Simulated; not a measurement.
# AlN2H5O: results and run times by method

AlN2H5O has 9 atoms, and is taken here as neutral and with spin multiplicity 1. A run at the CCSD(T)/def2-TZVPP level (205 basis functions) finished in 17 s, on 4 threads of an AMD EPYC 9R45 (Zen 5).

Neighbour distances: Al–O 1.70 Å, Al–N 1.76 to 1.77 Å, O–H 0.95 Å, N–H 1.01 Å. The geometry need not be a minimum. Single points, computed with an electronic-structure code. Each one ran with 4 threads of an AMD EPYC 9R45 (Zen 5).

| Method | Basis | Energy (hartree) | Correlation energy (hartree) | HOMO–LUMO gap (eV) | Wall time | Notes |
| --- | --- | --- | --- | --- | --- | --- |
| BLYP-D4 | def2-TZVPP (205 functions) | −430.36822 | – | – | 0.70 s |  |
| PBE-D4 | def2-TZVPP (205 functions) | −430.05024 | – | – | 0.75 s |  |
| B97M-V | def2-TZVPP (205 functions) | −430.29910 | – | – | 2.3 s |  |
| r²SCAN-D4 | def2-TZVPP (205 functions) | −430.27935 | – | – | 1.2 s |  |
| HF | STO-3G (29 functions) | −423.33727 | – | – | 0.10 s |  |
| B3LYP-D4 | def2-TZVPP (205 functions) | −430.43946 | – | – | 0.90 s |  |
| PBE0-D4 | def2-TZVPP (205 functions) | −430.07986 | – | 6.97 | 0.95 s |  |
| ωB97M-V | def2-TZVPP (205 functions) | −430.32062 | – | – | 2.3 s |  |
| B2PLYP | def2-TZVPP (205 functions) | −430.15583 | – | – | 1.5 s | 8 frozen orbitals |
| MP2 | def2-QZVPP (391 functions) | −429.65813 | −0.80952 | – | 5.5 s | 8 frozen orbitals |
| RPA@PBE | def2-TZVPP (205 functions) | −429.97092 | −1.18113 | – | 1.8 s | 8 frozen orbitals |
| CCSD(T) | def2-TZVPP (205 functions) | −429.63011 | −0.79913 | – | 17 s | 8 frozen orbitals |

With matching settings and hardware, B2PLYP/def2-TZVPP took about 0.67 times as long as B97M-V/def2-TZVPP, RPA@PBE/def2-TZVPP about 0.80 times and CCSD(T)/def2-TZVPP about 7.3 times. A ratio under one can come from fewer iterations or a quieter host. No ratio to B97M-V/def2-TZVPP is drawn for B3LYP-D4/def2-TZVPP, PBE0-D4/def2-TZVPP or MP2/def2-QZVPP, because of different settings or a very short run.

Neighbour distances at the start: Al–O 1.78 Å, Al–N 1.87 to 1.89 Å, O–H 1.01 Å, N–H 1.00 to 1.11 Å. Geometry optimisations, run with an electronic-structure code.

| Method | Basis | Energy (hartree) | Dipole (D) | Wall time | Hardware |
| --- | --- | --- | --- | --- | --- |
| r²SCAN-D4 | def2-SVP (85 functions) | −429.94808 | 1.57 | 42 s | 2 threads, Arm Neoverse V1 |
| PBE0 | def2-mTZVP (99 functions) | −430.03987 | 1.60 | 36 s | 2 threads, Intel Xeon Platinum 8259CL (Cascade Lake) |

No ratio is drawn from the two times, since the runs differ in hardware and settings.

The CCSD(T)/def2-TZVPP run was launched with `dft run in.yaml --threads 4 --pin off --events-out ev --progress --plain --max-ram 9574MiB`.

Times are wall-clock times, each measured once on a shared host, where other jobs can slow it. The program was a development build of December 2026, and later builds may differ in speed. Unless noted, its times include a search for a lower state from other starts. Results belong to these settings; their convergence is not shown here.
